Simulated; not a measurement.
# Li2Al3 at 2 levels of theory: results, times and hardware

The system is a crystal of composition Li2Al3. A relaxation of cell and atoms at the r²SCAN level (5 atoms, 12×12×8 k mesh) took 2.1 min, on 1 thread of an Intel Xeon at 2.5 GHz (Skylake/Cascade Lake). Every run below took under five minutes.

Starting cell: 5 atoms, space group P-3m1, edges of 4.282, 4.282 and 5.238 Å, angles of 90°, 90° and 120°, 16.64 Å³ per atom. Relaxation of cell and atoms, computed with an electronic-structure code. Settings: plane waves to 500 eV with PAW; a 12×12×8 k mesh; no spin polarisation. r²SCAN took 2.1 min on 1 thread of an Intel Xeon at 2.5 GHz (Skylake/Cascade Lake). Result: relaxed volume 16.61 Å³/atom, no gap.

Starting cell: 5 atoms, space group P-3m1, edges of 4.291, 4.291 and 5.245 Å, angles of 90°, 90° and 120°, 16.73 Å³ per atom. Relaxation of cell and atoms, computed with an electronic-structure code. Settings: plane waves to 420 eV with PAW; a 12×12×8 k mesh; no spin polarisation. PBE took 8.3 s on 1 thread of an AMD EPYC 9R45 (Zen 5). Result: relaxed volume 16.84 Å³/atom, no gap.

The r²SCAN run was launched with `dft run input.yaml --threads 1 --pin off --max-ram 2560MiB --backend cpu --events-out ev --progress --plain --runs-dir out`.

Each time is the wall time of a single run on a host shared with other jobs, which makes it rough. The program was a development build of December 2026, and later builds may differ in speed. Results belong to these settings; their convergence is not shown here.
